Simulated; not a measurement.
# CH4ClSiSn: results and run times by method

CH4ClSiSn (SMILES C[SiH]=[Sn+][Cl]) has 8 atoms, and is taken here with a charge of +1 and with spin multiplicity 1. A run at the r²SCAN-D4/def2-SVP level (96 basis functions) took 6.6 s, on 1 thread of an AMD EPYC (Zen 3). Every run below took under ten seconds.

Neighbour distances include: Sn–Cl 2.32 Å, Sn–Si 2.90 Å, Si–C 1.91 Å, Si–H 1.49 Å. Single points, computed with an electronic-structure code. Each run used 1 thread of an AMD EPYC (Zen 3).

| Method | Basis | Energy (hartree) | HOMO–LUMO gap (eV) | Wall time | Notes |
| --- | --- | --- | --- | --- | --- |
| r²SCAN-D4 | def2-SVP (96 functions) | −1003.99002 | 1.90 | 6.6 s | no search from other starts; core potential |
| HF | STO-3G (54 functions) | −6743.09213 | – | 2.1 s |  |

No cost ratio is given, since the runs differ in settings.

The r²SCAN-D4/def2-SVP run was launched with `dft run input.yaml --threads 1 --pin off --max-ram 2610MiB --events-out events.jsonl --progress --plain --runs-dir runs`.

Each time is the wall time of a single run on a shared host, where other jobs can slow it. The program was a development build of December 2026, and later builds may differ in speed. Unless noted, its times include a search for a lower state from other starts. The results hold for the settings shown, and need not be converged.
